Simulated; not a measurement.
# Cs2KPbF6 at 2 levels of theory: results, times and hardware

The system is a crystal of composition Cs2KPbF6. A run at the r²SCAN level (10 atoms, 4×4×4 k mesh) finished in 36 s, on 1 thread of an Arm Neoverse V1. Every run below took under ten minutes.

Cell: 10 atoms, space group Fm-3m, edges of 6.878 Å, angles of 60°, 23.01 Å³ per atom. Single points with forces and stress, run with an electronic-structure code.

| Method | Basis | k mesh | Gap (eV) | Pressure (GPa) | Largest force (eV/Å) | Net moment (μB) | Wall time | Hardware | Notes |
| --- | --- | --- | --- | --- | --- | --- | --- | --- | --- |
| PBE | PAW, 420 eV | 6×6×6 | none | 0.0 | 0.006 | 0.99 | 82 s | 2 threads, Arm Neoverse N1 | spin-polarised; also Bader charges, populations and fields on a grid |
| r²SCAN | PAW, 500 eV | 4×4×4 | none | −2.1 | 0.208 | – | 36 s | 1 thread, Arm Neoverse V1 | no spin polarisation |

No ratio is drawn from the two times, since the runs differ in hardware and settings.

The starting cell is the same as above. Relaxation of cell and atoms, computed with an electronic-structure code. Settings: plane waves to 500 eV with PAW; an 8×8×8 k mesh; no spin polarisation. r²SCAN took 5.9 min on 1 thread of an Arm Neoverse V1. Result: relaxed volume 21.61 Å³/atom, no gap.

The r²SCAN (single point) run was launched with `dft run input.yaml --threads 1 --pin off --max-ram 2560MiB --backend cpu --events-out ev --progress --plain --runs-dir out`.

Each time is the wall time of a single run on a shared host, where other jobs can slow it. The times of the program are those of a development build of December 2026. With spin, its times can include a search for a lower state. Results belong to these settings; their convergence is not shown here.
